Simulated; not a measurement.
# What r²SCAN and CCSD(T) cost for C3H8O2S2

C3H8O2S2 (SMILES CSCS(C)(=O)=O) has 15 atoms, and is taken here as neutral and with spin multiplicity 1. A run at the CCSD(T)/def2-SVP level (146 basis functions) needed 35 s, on 4 threads of an Arm Neoverse V1.

Neighbour distances: S–O 1.46 Å, C–S 1.78 to 1.81 Å, C–H 1.10 Å. Single points, computed with an electronic-structure code. Each run used 4 threads of an Arm Neoverse V1.

| Method | Basis | Energy (hartree) | Correlation energy (hartree) | Wall time | Notes |
| --- | --- | --- | --- | --- | --- |
| MP2 | def2-TZVPP (351 functions) | −1064.51594 | −1.37015 | 10 s | 15 frozen orbitals |
| CCSD(T) | def2-SVP (146 functions) | −1063.66400 | −1.17402 | 35 s | 15 frozen orbitals |

No cost ratio is given, since the runs differ in settings.

Another geometry was used too. Neighbour distances: S–O 1.44 Å, C–S 1.79 to 1.84 Å, C–H 1.08 to 1.09 Å. Single point, run with an electronic-structure code. Settings: def2-SVP (146 functions); no search from other starts. r²SCAN-D4 took 2.2 s on 4 threads of an Arm Neoverse V1. Result: energy −1065.24821 hartree.

The CCSD(T)/def2-SVP run was launched with `dft run input.yaml --threads 4 --pin off --max-ram 7830MiB --events-out events.jsonl --progress --plain --runs-dir runs`.

Times are wall-clock times, each measured once on a shared host, where other jobs can slow it. The times of the program are those of a development build of December 2026. Unless noted, its times include a search for a lower state from other starts. Results belong to these settings; their convergence is not shown here.
